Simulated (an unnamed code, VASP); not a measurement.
KTlCl3: results and run times by method

The system is a crystal of composition KTlCl3. A relaxation of cell and atoms at the r²SCAN+rVV10 level (10 atoms, 4×4×4 k mesh) took 63 min in VASP, with 1 MPI rank on an AMD EPYC (Zen 5).

Starting cell: 10 atoms, space group Fm-3m, edges of 7.756 Å, angles of 60°, 32.99 Å³ per atom. Relaxation of cell and atoms, computed with VASP 6.6.1. Settings: plane waves to 550 eV with PAW (Cl, K_sv, Tl_d); a 4×4×4 k mesh; no spin polarisation. r²SCAN+rVV10 took 63 min with 1 MPI rank on an AMD EPYC (Zen 5). Result: relaxed volume 33.12 Å³/atom, gap 0.98 eV.

The time of r²SCAN+rVV10 includes a first relaxation with PBE, which took 9.0 min.

Starting cell: 10 atoms, space group Fm-3m, edges of 7.932 Å, angles of 60°, 35.29 Å³ per atom. Relaxation of cell and atoms, computed with the unnamed code. Settings: plane waves to 420 eV with PAW; a 4×4×4 k mesh; no spin polarisation; PBEsol. Result: relaxed volume 32.99 Å³/atom, gap 0.63 eV.

Each step of the r²SCAN+rVV10 run was launched with:
    mpirun -np 1 vasp_std > vasp.out

Times are wall-clock times, each measured once on a host shared with other jobs, which makes it rough. Gaps are read on the k mesh, which can miss the band edges. The results hold for the settings shown, and need not be converged.
